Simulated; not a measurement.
# How long does r²SCAN take for C3H9Sn?

C3H9Sn (SMILES C[CH](C)[SnH2+]) has 13 atoms, and is taken here with a charge of +1 and with spin multiplicity 1. A run at the r²SCAN-D4/def2-SVP level (113 basis functions) needed 3.9 s, on 2 threads of an Intel Xeon at 2.5 GHz (Skylake/Cascade Lake). Every run below took under ten seconds.

Neighbour distances: Sn–C 2.42 Å, C–C 1.50 Å, Sn–H 1.80 to 1.81 Å, C–H 1.09 to 1.10 Å. Single points, computed with an electronic-structure code. Each run used 2 threads of an Intel Xeon at 2.5 GHz (Skylake/Cascade Lake).

| Method | Basis | Energy (hartree) | Wall time | Notes |
| --- | --- | --- | --- | --- |
| r²SCAN-D4 | def2-SVP (113 functions) | −333.62074 | 3.9 s | no search from other starts; core potential |
| HF | STO-3G (51 functions) | −6080.54398 | 1.6 s |  |

No ratio is drawn from the two times, since the runs differ in settings.

The r²SCAN-D4/def2-SVP run was launched with `dft run input.yaml --threads 2 --pin off --max-ram 4350MiB --events-out events.jsonl --progress --plain --runs-dir runs`.

Times are wall-clock times, each measured once on a shared host, where other jobs can slow it. The program was a development build of December 2026, and later builds may differ in speed. Unless noted, its times include a search for a lower state from other starts. The results hold for the settings shown, and need not be converged.
